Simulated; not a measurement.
# What PBE and MP2 cost for Cu6Al2

Cu6Al2 has 8 atoms, and is taken here as neutral and with spin multiplicity 5, which need not be its ground state. A run at the MP2/def2-SVP level (222 basis functions) took 37 s, on 4 threads of an Arm Neoverse V2, building on an earlier run. Every run below took under five minutes.

Neighbour distances: Cu–Cu 2.34 to 2.42 Å, Cu–Al 2.39 to 2.65 Å, Al–Al 2.83 Å. Single points, run with an electronic-structure code. Settings: unrestricted; no search from other starts. Hardware for each run: 4 threads of an Arm Neoverse V2.

| Method | Basis | Energy (hartree) | Correlation energy (hartree) | Wall time | Notes |
| --- | --- | --- | --- | --- | --- |
| PBE-D4 | def2-SVP (222 functions) | −10324.86774 | – | 18 s | started from an earlier run |
| r²SCAN-D4 | def2-SVP (222 functions) | −10326.48107 | – | 56 s | started from an earlier run |
| HF | STO-3G (126 functions) | −10201.30779 | – | 1.7 min |  |
| PBE0-D4 | def2-SVP (222 functions) | −10324.87701 | – | 39 s | started from an earlier run |
| r²SCANh-D4 | def2-SVP (222 functions) | −10326.33602 | – | 66 s | started from an earlier run |
| MP2 | def2-SVP (222 functions) | −10318.00893 | −2.15116 | 37 s | 64 frozen orbitals; started from an earlier run |

No ratio to PBE-D4/def2-SVP is drawn for the higher levels, because of a start from an earlier run. ⟨S²⟩ of the unrestricted determinant reaches 12.60, against 6.00 for a pure spin state.

The MP2/def2-SVP run was launched with `dft run in.yaml --threads 4 --pin off --events-out ev --progress --plain --max-ram 6963MiB`.

Each time is the wall time of a single run on a shared host, where other jobs can slow it. The times of the program are those of a development build of December 2026. The results hold for the settings shown, and need not be converged.
